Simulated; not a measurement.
# LiO at 2 levels of theory: results, times and hardware

The system is a crystal of composition LiO. A relaxation of cell and atoms at the r²SCAN+rVV10 level (8 atoms, 4×8×8 k mesh) finished in 22 s, on 4 threads of an Arm Neoverse V1.

Starting cell: 8 atoms, space group Pnma, edges of 7.818, 2.618 and 3.044 Å, angles of 90°, 7.79 Å³ per atom. Relaxation of cell and atoms, run with an electronic-structure code. Settings: plane waves to 500 eV with PAW; a 4×8×8 k mesh; no spin polarisation. r²SCAN+rVV10 took 22 s on 4 threads of an Arm Neoverse V1. Result: relaxed volume 7.75 Å³/atom, no gap.

Starting cell: 8 atoms, space group P1, edges of 7.891, 2.615 and 3.058 Å, angles of 90.4°, 89° and 91°, 7.89 Å³ per atom. Relaxation of cell and atoms, run with an electronic-structure code. Further output: fields on a grid. Settings: plane waves to 420 eV with PAW; a 2×6×6 k mesh; no spin polarisation. PBEsol took 35 s on 4 threads of an Arm Neoverse V1. Result: relaxed volume 7.75 Å³/atom, gap 2.70 eV.

The r²SCAN+rVV10 run was launched with `dft run input.yaml --threads 4 --pin off --max-ram 4608MiB --backend cpu --events-out ev --progress --plain --runs-dir out`.

Each time is the wall time of a single run on a shared host, where other jobs can slow it. The times of the program are those of a development build of December 2026. Gaps are read on the k mesh, which can miss the band edges. Results belong to these settings; their convergence is not shown here.
